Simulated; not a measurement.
# How long does CCSD(T) take for C2H2Br?

C2H2Br (SMILES C#C.[Br-]) has 5 atoms, and is taken here with a charge of −1 and with spin multiplicity 1. A run at the CCSD(T)/def2-TZVPPD level (165 basis functions) needed 42 s, on 2 threads of an Arm Neoverse V1. Every run below took under a minute.

Neighbour distances: C–C 1.20 Å, C–H 1.06 to 1.09 Å. No bond of normal length joins Br and C2H2, which come within 2.44 Å. Single points, computed with an electronic-structure code. Each run used 2 threads of an Arm Neoverse V1.

| Method | Basis | Energy (hartree) | Correlation energy (hartree) | HOMO–LUMO gap (eV) | Wall time | Notes |
| --- | --- | --- | --- | --- | --- | --- |
| PBE-D4 | def2-TZVPPD (165 functions) | −2651.11918 | – | – | 1.4 s |  |
| revPBE-D4 | def2-TZVPPD (165 functions) | −2651.37617 | – | – | 1.4 s |  |
| B97M-V | def2-TZVPPD (165 functions) | −2651.14775 | – | – | 7.5 s |  |
| r²SCAN-D4 | def2-TZVPPD (165 functions) | −2651.54459 | – | – | 3.3 s |  |
| HF | STO-3G (30 functions) | −2620.40564 | – | – | 0.10 s |  |
| B3LYP-D4 | def2-TZVPPD (165 functions) | −2651.65381 | – | – | 2.6 s |  |
| PBE0-D4 | def2-TZVPPD (165 functions) | −2651.21287 | – | 4.95 | 2.1 s |  |
| ωB97M-V | def2-TZVPPD (165 functions) | −2651.43415 | – | – | 8.0 s |  |
| B2PLYP | def2-TZVPPD (165 functions) | −2651.16327 | – | – | 4.5 s | 11 frozen orbitals |
| MP2 | def2-QZVPPD (290 functions) | −2650.33787 | −0.93706 | – | 10 s | 11 frozen orbitals |
| CCSD(T) | def2-TZVPPD (165 functions) | −2649.99128 | −0.64229 | – | 42 s | 11 frozen orbitals |

On like hardware and at like settings, ωB97M-V/def2-TZVPPD took about 5.5 times as long as PBE-D4/def2-TZVPPD, B2PLYP/def2-TZVPPD about 3.1 times and CCSD(T)/def2-TZVPPD about 29 times. No ratio to PBE-D4/def2-TZVPPD is drawn for MP2/def2-QZVPPD, since the runs differ in settings.

The CCSD(T)/def2-TZVPPD run was launched with `dft run in.yaml --threads 2 --pin off --events-out ev --progress --plain --max-ram 5222MiB`.

Times are wall-clock times, each measured once on a host shared with other jobs, which makes it rough. The times of the program are those of a development build of December 2026. Unless noted, its times include a search for a lower state from other starts. Results belong to these settings; their convergence is not shown here.
